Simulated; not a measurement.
# Timings for C2H9BS: r²SCAN and PBE0

C2H9BS (SMILES C[BH-](C)[SH2+]) has 13 atoms, and is taken here as neutral and with spin multiplicity 3, which need not be its ground state. A run at the PBE0/def2-TZVPD level (238 basis functions) took 30 s, on 2 threads of an Arm Neoverse V2.

Neighbour distances include: B–S 2.12 Å, B–C 1.60 Å, S–H 1.35 Å, C–H 1.10 Å. Single point, run with an electronic-structure code. Settings: def2-TZVPD (238 functions); unrestricted. PBE0 took 30 s on 2 threads of an Arm Neoverse V2. Result: energy −504.21628 hartree.

Another geometry was used too. Neighbour distances include: B–S 2.20 Å, B–C 1.60 to 1.61 Å, S–H 1.33 Å, C–H 1.09 Å. Single point, run with an electronic-structure code. Settings: def2-SVP (105 functions); unrestricted; no search from other starts. r²SCAN-D4 took 3.3 s on 2 threads of an Arm Neoverse V2. Result: energy −504.12748 hartree.

The PBE0/def2-TZVPD run was launched with `dft run input.yaml --threads 2 --pin off --max-ram 4350MiB --events-out events.jsonl --progress --plain --runs-dir runs`.

Each time is the wall time of a single run on a shared host, where other jobs can slow it. The times of the program are those of a development build of December 2026. Unless noted, its times include a search for a lower state from other starts. The results hold for the settings shown, and need not be converged.
